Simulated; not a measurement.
# Timings for C5H9B: r²SCAN, CCSD(T) and more

C5H9B (SMILES C=C1BCCC1) has 15 atoms, and is taken here as neutral and with spin multiplicity 1. A run at the CCSD(T)/def2-SVP level (129 basis functions) took 17 s, on 2 threads of an Intel Xeon. Every run below took under a minute.

Neighbour distances: C–C 1.34 to 1.54 Å, B–C 1.56 to 1.57 Å, C–H 1.09 to 1.11 Å, B–H 1.21 Å. Single points, run with an electronic-structure code. Hardware for each run: 2 threads of an Intel Xeon.
- MP2 (def2-TZVPP, 312 functions; 6 frozen orbitals): 14 s; energy −220.24375 hartree, correlation energy −0.92703 hartree
- CCSD(T) (def2-SVP, 129 functions; 6 frozen orbitals): 17 s; energy −219.94001 hartree, correlation energy −0.85880 hartree

No ratio is drawn from the two times, since the runs differ in settings.

Another geometry was used too. Neighbour distances: C–C 1.33 to 1.54 Å, B–C 1.55 to 1.58 Å, C–H 1.08 to 1.10 Å, B–H 1.17 Å. Single point, run with an electronic-structure code. Settings: def2-SVP (129 functions); no search from other starts. r²SCAN-D4 took 3.3 s on 2 threads of an Intel Xeon. Result: energy −220.46343 hartree.

The CCSD(T)/def2-SVP run was launched with `dft run input.yaml --threads 2 --pin off --max-ram 4350MiB --events-out events.jsonl --progress --plain --runs-dir runs`.

Each time is the wall time of a single run on a host shared with other jobs, which makes it rough. The times of the program are those of a development build of December 2026. Unless noted, its times include a search for a lower state from other starts. The results hold for the settings shown, and need not be converged.
